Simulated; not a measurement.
# The cost of calculations on AlSnGeH2O

AlSnGeH2O has 6 atoms, and is taken here with a charge of +1 and with spin multiplicity 1. A run at the r²SCAN-D4/def2-SVP level (100 basis functions) finished in 2.9 s, on 1 thread of an Intel Xeon Platinum 8375C (Ice Lake). Every run below took under ten seconds.

Neighbour distances include: Sn–Ge 3.03 Å, Al–Sn 3.20 Å, Sn–O 2.07 Å, Al–Ge 2.59 Å. Single points, run with an electronic-structure code. Hardware for each run: 1 thread of an Intel Xeon Platinum 8375C (Ice Lake).

| Method | Basis | Energy (hartree) | HOMO–LUMO gap (eV) | Wall time | Notes |
| --- | --- | --- | --- | --- | --- |
| r²SCAN-D4 | def2-SVP (100 functions) | −2609.55128 | 2.61 | 2.9 s | no search from other starts; core potential |
| HF | STO-3G (61 functions) | −8328.89035 | – | 1.5 s |  |

No ratio is drawn from the two times, since the runs differ in settings.

The r²SCAN-D4/def2-SVP run was launched with `dft run input.yaml --threads 1 --pin off --max-ram 2610MiB --events-out events.jsonl --progress --plain --runs-dir runs`.

Times are wall-clock times, each measured once on a host shared with other jobs, which makes it rough. The times of the program are those of a development build of December 2026. Unless noted, its times include a search for a lower state from other starts. The results hold for the settings shown, and need not be converged.
